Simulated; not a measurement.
# How long does r²SCAN take for SnSiO4?

The system is a crystal of composition SnSiO4. A relaxation of cell and atoms at the r²SCAN+rVV10 level (6 atoms, 6×6×6 k mesh) took 17 s, on 2 threads of an AMD EPYC 7R13 (Zen 3). Every run below took under a minute.

Starting cell: 6 atoms, space group F-43m, edges of 4.535 Å, angles of 60°, 10.99 Å³ per atom. Relaxation of cell and atoms, run with an electronic-structure code. Settings: plane waves to 500 eV with PAW; a 6×6×6 k mesh; no spin polarisation. r²SCAN+rVV10 took 17 s on 2 threads of an AMD EPYC 7R13 (Zen 3). Result: relaxed volume 11.17 Å³/atom, no gap.

Starting cell: 6 atoms, space group F-43m, edges of 4.748 Å, angles of 60°, 12.61 Å³ per atom. Relaxation of cell and atoms, run with an electronic-structure code. Further output: fields on a grid. Settings: plane waves to 420 eV with PAW; a 6×6×6 k mesh; no spin polarisation. PBEsol took 8.8 s on 2 threads of an AMD EPYC 7R13 (Zen 3). Result: relaxed volume 10.99 Å³/atom, no gap.

The r²SCAN+rVV10 run was launched with `dft run input.yaml --threads 2 --pin off --max-ram 29491MiB --backend cpu --events-out ev --progress --plain --runs-dir out`.

Each time is the wall time of a single run on a shared host, where other jobs can slow it. The times of the program are those of a development build of December 2026. Results belong to these settings; their convergence is not shown here.
